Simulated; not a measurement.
# C3H2FNa: results and run times by method

C3H2FNa has 7 atoms, and is taken here as neutral and with spin multiplicity 1. A run at the r²SCAN-D4/def2-SVP level (81 basis functions) finished in 2.8 s, on 1 thread of an Arm Neoverse V1. Every run below took under ten seconds.

Neighbour distances: Na–C 2.31 to 2.70 Å, C–F 1.36 Å, C–C 1.37 to 1.39 Å, C–H 1.10 Å. Single points, run with an electronic-structure code. Hardware for each run: 1 thread of an Arm Neoverse V1.

| Method | Basis | Energy (hartree) | Wall time | Notes |
| --- | --- | --- | --- | --- |
| r²SCAN-D4 | def2-SVP (81 functions) | −377.15931 | 2.8 s | no search from other starts |
| HF | STO-3G (31 functions) | −371.12015 | 0.18 s |  |

No ratio is drawn from the two times, since the runs differ in settings.

The r²SCAN-D4/def2-SVP run was launched with `dft run input.yaml --threads 1 --pin off --max-ram 2610MiB --events-out events.jsonl --progress --plain --runs-dir runs`.

Each time is the wall time of a single run on a shared host, where other jobs can slow it. The times of the program are those of a development build of December 2026. Unless noted, its times include a search for a lower state from other starts. Results belong to these settings; their convergence is not shown here.
